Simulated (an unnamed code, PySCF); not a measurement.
# HfSiNH4Cl3: results and run times by method

HfSiNH4Cl3 has 10 atoms, and is taken here as neutral and with spin multiplicity 1.

Neighbour distances include: Hf–Cl 2.33 to 2.34 Å, Hf–Si 3.26 Å, Hf–N 2.00 Å, Si–N 1.74 Å. Single points, run with PySCF 2.14.0. Settings: density fitting; core potential. Hardware for each run: 2 threads of an Arm Neoverse V1.

| Method | Basis | Energy (hartree) | Correlation energy (hartree) | HOMO–LUMO gap (eV) | Dipole (D) | Wall time | Notes |
| --- | --- | --- | --- | --- | --- | --- | --- |
| PBE-D4 | def2-TZVPP (311 functions) | −1774.90874 | – | 4.53 | 2.36 | 54 s |  |
| SVWN5 | def2-TZVPP (311 functions) | −1769.48898 | – | 4.42 | 2.43 | 40 s |  |
| r²SCAN-D4 | def2-TZVPP (311 functions) | −1775.55065 | – | 5.04 | 2.43 | 1.8 min |  |
| B3LYP-D4 | def2-TZVPP (311 functions) | −1775.77015 | – | 6.27 | 2.40 | 51 s |  |
| PBE0-D4 | def2-TZVPP (311 functions) | −1775.02069 | – | 6.71 | 2.42 | 51 s |  |
| ωB97M-V | def2-TZVPP (311 functions) | −1775.47646 | – | 11.07 | 2.37 | 3.1 min |  |
| PBE-QIDH | def2-TZVPP (311 functions) | −1774.59510 | – | – | – | 53 s | 21 frozen orbitals |
| MP2 | def2-TZVPP (311 functions) | −1773.32226 | −1.22002 | – | – | 22 s | 21 frozen orbitals |
| CCSD(T) | def2-SVP (138 functions) | −1772.41053 | −0.96933 | – | – | 5.9 min | 21 frozen orbitals |

At the same numerical settings on the same kind of machine, ωB97M-V/def2-TZVPP took about 3.4 times as long as PBE-D4/def2-TZVPP, PBE-QIDH/def2-TZVPP about as long and MP2/def2-TZVPP about 0.41 times. A ratio under one can come from fewer iterations or a quieter host. No ratio to PBE-D4/def2-TZVPP is drawn for B3LYP-D4/def2-TZVPP, PBE0-D4/def2-TZVPP or CCSD(T)/def2-SVP, because of different settings or possibly different loads on the hosts.

Another geometry was used too. Neighbour distances include: Hf–Cl 2.34 to 2.35 Å, Hf–Si 3.33 Å, Hf–N 2.00 Å, Si–N 1.76 Å. Single points, computed with the unnamed code. Settings: core potential. Each run used 8 threads of an Arm Neoverse V1.

| Method | Basis | Energy (hartree) | Dipole (D) | Notes |
| --- | --- | --- | --- | --- |
| PBE-D4 | def2-TZVPP | −1774.90886 | 2.31 | also forces |
| r²SCAN-D4 | def2-TZVPP | −1775.55004 | 2.37 | also forces |
| ωB97M-V | def2-TZVPP | −1775.47592 | 2.30 | also forces |
| PBE-QIDH | def2-TZVPP | −1774.59437 | – |  |
| MP2 | def2-TZVPP | −1773.32200 | – |  |
| CCSD(T) | def2-TZVP (222 functions) | −1773.37612 | – |  |

The CCSD(T)/def2-TZVP run was launched with `dft run input.yaml --threads 8 --pin off --max-ram 18432MiB --backend cpu --events-out ev --progress --plain --runs-dir out`.

Each time is the wall time of a single run on a shared host, where other jobs can slow it. Results belong to these settings; their convergence is not shown here.
